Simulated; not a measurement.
# Timings for BHSO: PBE, CCSD(T) and more

BHSO (SMILES OB=S) has 4 atoms, and is taken here as neutral and with spin multiplicity 1. A run at the CCSD(T)/def2-TZVPP level (118 basis functions) needed 3.3 s, on 2 threads of an Arm Neoverse V1. Every run below took under ten seconds.

Neighbour distances: B–S 1.62 Å, B–O 1.31 Å, O–H 0.96 Å. Single points, computed with an electronic-structure code. Settings: def2-TZVPP (118 functions). Each run used 2 threads of an Arm Neoverse V1.
- PBE-D4: 1.1 s; energy −498.70534 hartree
- r²SCAN-D4: 1.7 s; energy −498.91264 hartree
- B3LYP-D4: 0.96 s; energy −499.01764 hartree
- PBE0-D4: 1.7 s; energy −498.73821 hartree, HOMO–LUMO gap 7.39 eV
- ωB97M-V: 4.3 s; energy −498.94140 hartree
- CCSD(T) (7 frozen orbitals): 3.3 s; energy −498.32313 hartree, correlation energy −0.53240 hartree

At the same numerical settings on the same kind of machine, r²SCAN-D4 took about 1.6 times as long as PBE-D4, ωB97M-V about 4.0 times and CCSD(T) about 3.1 times. No ratio to PBE-D4 is drawn for B3LYP-D4, because of a very short run.

The CCSD(T) run was launched with `dft run in.yaml --threads 2 --pin off --events-out ev --progress --plain --max-ram 4352MiB`.

Times are wall-clock times, each measured once on a shared host, where other jobs can slow it. The times of the program are those of a development build of December 2026. Unless noted, its times include a search for a lower state from other starts. The results hold for the settings shown, and need not be converged.
